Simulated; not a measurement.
# BSnSiH6 at 4 levels of theory: results, times and hardware

BSnSiH6 (SMILES [BH2][SnH][SiH3]) has 9 atoms, and is taken here as neutral and with spin multiplicity 2. A run at the CCSD(T)/def2-SVP level (88 basis functions) took 16 s, on 2 threads of an Arm Neoverse V2.

Neighbour distances include: Sn–Si 2.57 Å, B–Sn 2.17 Å, Sn–H 1.72 Å, Si–H 1.49 to 1.50 Å. Single points, run with an electronic-structure code. Settings: unrestricted; core potential. Each one ran with 2 threads of an Arm Neoverse V2.

| Method | Basis | Energy (hartree) | Correlation energy (hartree) | Dipole (D) | Wall time | Notes |
| --- | --- | --- | --- | --- | --- | --- |
| PBE0 | def2-TZVPD (190 functions) | −532.04110 | – | 0.97 | 9.0 s | also forces |
| MP2 | def2-TZVPP (207 functions) | −530.97223 | −0.54825 | – | 6.3 s | 10 frozen orbitals |
| CCSD(T) | def2-SVP (88 functions) | −530.63934 | −0.35425 | – | 16 s | 10 frozen orbitals |

No ratio to PBE0/def2-TZVPD is drawn for MP2/def2-TZVPP or CCSD(T)/def2-SVP, since the runs differ in settings.

Another geometry was used too. Neighbour distances include: Sn–Si 2.57 Å, B–Sn 2.21 Å, Sn–H 1.74 Å, Si–H 1.46 Å. Single point, run with an electronic-structure code. Settings: def2-SVP (88 functions); unrestricted; no search from other starts; core potential. r²SCAN-D4 took 3.3 s on 2 threads of an Arm Neoverse V2. Result: energy −532.08411 hartree.

The CCSD(T)/def2-SVP run was launched with `dft run input.yaml --threads 2 --pin off --max-ram 4350MiB --events-out events.jsonl --progress --plain --runs-dir runs`.

Each time is the wall time of a single run on a host shared with other jobs, which makes it rough. The times of the program are those of a development build of December 2026. Unless noted, its times include a search for a lower state from other starts. Results belong to these settings; their convergence is not shown here.
